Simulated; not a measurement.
# How long does r²SCAN take for WIF3?

The system is a periodic cell of composition WIF3. A run at the r²SCAN level (10 atoms, 6×4×4 k mesh) took 6.1 min, on 1 thread of an Intel Xeon 6975P-C (Granite Rapids). Every run below took under ten minutes.

Cell: 10 atoms, space group P-1, edges of 6.291, 7.296 and 7.442 Å, angles of 91.1°, 88.6° and 93.2°, 34.09 Å³ per atom. Single points, run with an electronic-structure code. Settings: a 6×4×4 k mesh; no spin polarisation. Each one ran with 1 thread of an Intel Xeon 6975P-C (Granite Rapids).

| Method | Basis | Gap (eV) | Pressure (GPa) | Largest force (eV/Å) | Wall time | Notes |
| --- | --- | --- | --- | --- | --- | --- |
| PBE | PAW, 420 eV | 1.43 | – | – | 40 s | started from an earlier run; also analysis of states |
| r²SCAN | PAW, 500 eV | 1.68 | −1.5 | 0.517 | 6.1 min | also forces, stress, bands on a path, DOS, Bader charges, populations and fields on a grid |

No cost ratio is given, since the runs differ in settings. The forces show that the atoms are well away from equilibrium.

The r²SCAN run was launched with `dft run input.yaml --threads 1 --pin off --max-ram 2560MiB --backend cpu --events-out ev --progress --plain --runs-dir out`.

Each time is the wall time of a single run on a host shared with other jobs, which makes it rough. The times of the program are those of a development build of December 2026. Gaps are read on the k mesh, which can miss the band edges. The results hold for the settings shown, and need not be converged.
